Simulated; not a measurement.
The cost of calculations on Na2PdC2

The system is a crystal of composition Na2PdC2. A run at the HSE06 level (5 atoms, 6×6×4 k mesh) took 59 s, on 4 threads of an Arm Neoverse V2. Every run below took under five minutes.

Cell: 5 atoms, space group P-3m1, edges of 4.437, 4.437 and 5.253 Å, angles of 90°, 90° and 120°, 17.91 Å³ per atom. Single points with forces and stress, computed with an electronic-structure code. Settings: a 6×6×4 k mesh; no spin polarisation.

Method  Basis        Gap (eV)  Pressure (GPa)  Largest force (eV/Å)  Wall time  Hardware                     Notes
PBE     PAW, 420 eV  0.85      1.6             0.470                 2.1 s      4 threads, AMD EPYC (Zen 3)  also fields on a grid
r²SCAN  PAW, 500 eV  1.02      0.0             0.002                 4.9 s      2 threads, Arm Neoverse V1
HSE06   PAW, 420 eV  1.50      0.3             0.584                 59 s       4 threads, Arm Neoverse V2   also bands on a path
PBE0    PAW, 420 eV  2.14      0.3             0.661                 56 s       4 threads, Arm Neoverse V2   also bands on a path

No ratio to PBE is drawn for r²SCAN, HSE06 or PBE0, since the runs differ in hardware and settings. From PBE to HSE06 the gap goes from 0.85 to 1.50 eV.

Starting cell: 5 atoms, space group P-3m1, edges of 4.511, 4.511 and 5.269 Å, angles of 90°, 90° and 120°, 18.57 Å³ per atom. Relaxations of cell and atoms, computed with an electronic-structure code. Settings: a 6×6×4 k mesh; no spin polarisation. Each one ran with 4 threads of an Arm Neoverse V2.

Method  Basis        Relaxed volume (Å³/atom)  Gap (eV)  Wall time  Notes
LDA     PAW, 420 eV  16.93                     0.67      6.2 s
r²SCAN  PAW, 500 eV  17.91                     1.02      12 s       also fields on a grid

No cost ratio is given, since the runs differ in settings.

The HSE06 run was launched with:
    dft run input.yaml --threads 4 --pin off --max-ram 5529MiB --backend cpu --events-out ev --progress --plain --runs-dir out

Times are wall-clock times, each measured once on a host shared with other jobs, which makes it rough. The times of the program are those of a development build of December 2026. Gaps are read on the k mesh, which can miss the band edges. The results hold for the settings shown, and need not be converged.
